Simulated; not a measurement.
# The cost of calculations on C3H15PrSi3

C3H15PrSi3 has 22 atoms, and is taken here as neutral and with spin multiplicity 3, which need not be its ground state. A run at the MP2/def2-SVP level (249 basis functions) needed 4.5 min, on 4 threads of an Intel Xeon at 2.5 GHz, building on an earlier run.

Neighbour distances include: Pr–Si 3.16 to 3.63 Å, Pr–C 2.42 to 2.46 Å, Si–C 1.83 to 1.86 Å, Pr–H 2.54 to 2.91 Å. Single points, computed with an electronic-structure code. Settings: unrestricted; no search from other starts; core potential; started from an earlier run. Each run used 4 threads of an Intel Xeon at 2.5 GHz.

| Method | Basis | Energy (hartree) | Correlation energy (hartree) | Dipole (D) | Wall time | Notes |
| --- | --- | --- | --- | --- | --- | --- |
| PBE-D4 | def2-SVP (249 functions) | −1507.74150 | – | – | 58 s |  |
| r²SCAN-D4 | def2-TZVP (387 functions) | −1508.77758 | – | 2.16 | 8.8 min | also forces |
| PBE0-D4 | def2-SVP (249 functions) | −1507.83761 | – | – | 3.4 min |  |
| MP2 | def2-SVP (249 functions) | −1505.74471 | −1.61276 | – | 4.5 min | 22 frozen orbitals |

No ratio to PBE-D4/def2-SVP is drawn for r²SCAN-D4/def2-TZVP, PBE0-D4/def2-SVP or MP2/def2-SVP, because of different settings or a start from an earlier run.

The MP2/def2-SVP run was launched with `dft run in.yaml --threads 4 --pin off --events-out ev --progress --plain --max-ram 6963MiB`.

Each time is the wall time of a single run on a shared host, where other jobs can slow it. The program was a development build of December 2026, and later builds may differ in speed. Results belong to these settings; their convergence is not shown here.
